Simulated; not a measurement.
Timings for CHBCl2F2: r²SCAN, MP2 and more

CHBCl2F2 (SMILES FB(Cl)C(F)Cl) has 7 atoms, and is taken here as neutral and with spin multiplicity 1. A run at the MP2/def2-TZVPP level (222 basis functions) needed 6.0 s, on 1 thread of an Intel Xeon 6975P-C (Granite Rapids). Every run below took under a minute.

Neighbour distances include: C–Cl 1.80 Å, B–Cl 1.74 Å, C–F 1.36 Å, B–F 1.32 Å. Single points, run with an electronic-structure code. Each one ran with 1 thread of an Intel Xeon 6975P-C (Granite Rapids).

Method   Basis                       Energy (hartree)  Correlation energy (hartree)  HOMO–LUMO gap (eV)  Dipole (D)  Wall time  Notes
PBE0     def2-TZVPD (255 functions)  −1183.31148       –                             7.25                1.15        11 s       also forces
MP2      def2-TZVPP (222 functions)  −1182.37310       −1.12705                      –                   –           6.0 s      14 frozen orbitals
CCSD(T)  def2-SVP (97 functions)     −1181.51173       −0.90333                      –                   –           9.3 s      14 frozen orbitals

No ratio to PBE0/def2-TZVPD is drawn for MP2/def2-TZVPP or CCSD(T)/def2-SVP, since the runs differ in settings.

Another geometry was used too. Neighbour distances include: C–Cl 1.81 Å, B–Cl 1.69 Å, C–F 1.36 Å, B–F 1.32 Å. Single point, computed with an electronic-structure code. Settings: def2-SVP (97 functions); no search from other starts. r²SCAN-D4 took 1.6 s on 1 thread of an Intel Xeon 6975P-C (Granite Rapids). Result: energy −1183.06879 hartree, HOMO–LUMO gap 5.52 eV.

The MP2/def2-TZVPP run was launched with:
    dft run input.yaml --threads 1 --pin off --max-ram 2610MiB --events-out events.jsonl --progress --plain --runs-dir runs

Times are wall-clock times, each measured once on a shared host, where other jobs can slow it. The program was a development build of December 2026, and later builds may differ in speed. Unless noted, its times include a search for a lower state from other starts. Results belong to these settings; their convergence is not shown here.
